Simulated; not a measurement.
# How long does CCSD(T) take for Si2H8Se?

Si2H8Se has 11 atoms, and is taken here as neutral and with spin multiplicity 1. A run at the CCSD(T)/def2-TZVPP level (244 basis functions) finished in 2.5 min, on 4 threads of an Arm Neoverse V1.

Neighbour distances: Si–Se 2.72 Å, Si–Si 2.57 Å, Se–H 1.47 Å, Si–H 1.48 to 1.70 Å. The geometry comes from a search for a transition state. Single points, computed with an electronic-structure code. Each run used 4 threads of an Arm Neoverse V1.

| Method | Basis | Energy (hartree) | Correlation energy (hartree) | HOMO–LUMO gap (eV) | Wall time | Notes |
| --- | --- | --- | --- | --- | --- | --- |
| BLYP-D4 | def2-TZVPP (244 functions) | −2985.30103 | – | – | 2.3 s |  |
| PBE-D4 | def2-TZVPP (244 functions) | −2984.60591 | – | – | 2.1 s |  |
| B97M-V | def2-TZVPP (244 functions) | −2984.68281 | – | – | 9.5 s |  |
| r²SCAN-D4 | def2-TZVPP (244 functions) | −2985.20570 | – | – | 4.6 s |  |
| HF | STO-3G (44 functions) | −2949.19574 | – | – | 0.15 s |  |
| B3LYP-D4 | def2-TZVPP (244 functions) | −2985.37226 | – | – | 2.8 s |  |
| PBE0-D4 | def2-TZVPP (244 functions) | −2984.74148 | – | 4.95 | 3.4 s |  |
| ωB97M-V | def2-TZVPP (244 functions) | −2985.05298 | – | – | 11 s |  |
| PBE-QIDH | def2-TZVPP (244 functions) | −2984.24155 | – | – | 6.5 s | 19 frozen orbitals |
| MP2 | def2-QZVPP (469 functions) | −2983.23938 | −0.91027 | – | 25 s | 19 frozen orbitals |
| RPA@PBE | def2-TZVPP (244 functions) | −2983.25274 | −1.05145 | – | 5.5 s | 19 frozen orbitals |
| CCSD(T) | def2-TZVPP (244 functions) | −2982.92704 | −0.66397 | – | 2.5 min | 19 frozen orbitals |

On like hardware and at like settings, PBE-QIDH/def2-TZVPP took about 3.1 times as long as PBE-D4/def2-TZVPP, RPA@PBE/def2-TZVPP about 2.6 times and CCSD(T)/def2-TZVPP about 70 times. No ratio to PBE-D4/def2-TZVPP is drawn for MP2/def2-QZVPP, since the runs differ in settings.

The CCSD(T)/def2-TZVPP run was launched with `dft run in.yaml --threads 4 --pin off --events-out ev --progress --plain --max-ram 9574MiB`.

Times are wall-clock times, each measured once on a shared host, where other jobs can slow it. The program was a development build of December 2026, and later builds may differ in speed. Unless noted, its times include a search for a lower state from other starts. Results belong to these settings; their convergence is not shown here.
